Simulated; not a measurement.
# The cost of calculations on BeSe2

The system is a crystal of composition BeSe2. A run at the r²SCAN level (6 atoms, 8×8×4 k mesh) took 30 s, on 1 thread of an AMD EPYC 7R43 (Zen 3). Every run below took under five minutes.

Cell: 6 atoms, space group P4/nmm, edges of 3.694, 3.694 and 11.472 Å, angles of 90°, 26.09 Å³ per atom. Single points with forces and stress, run with an electronic-structure code. Settings: an 8×8×4 k mesh; no spin polarisation. Each one ran with 1 thread of an AMD EPYC 7R43 (Zen 3).
- PBE (plane waves to 420 eV with PAW; also bands on a path, DOS, Bader charges, populations and fields on a grid): 1.9 min; no gap, pressure 0.0 GPa, largest force 0.001 eV/Å
- r²SCAN (plane waves to 500 eV with PAW): 30 s; no gap, pressure −0.8 GPa, largest force 0.148 eV/Å

No cost ratio is given, since the runs differ in settings.

The r²SCAN run was launched with `dft run input.yaml --threads 1 --pin off --max-ram 2560MiB --backend cpu --events-out ev --progress --plain --runs-dir out`.

Times are wall-clock times, each measured once on a host shared with other jobs, which makes it rough. The program was a development build of December 2026, and later builds may differ in speed. The results hold for the settings shown, and need not be converged.
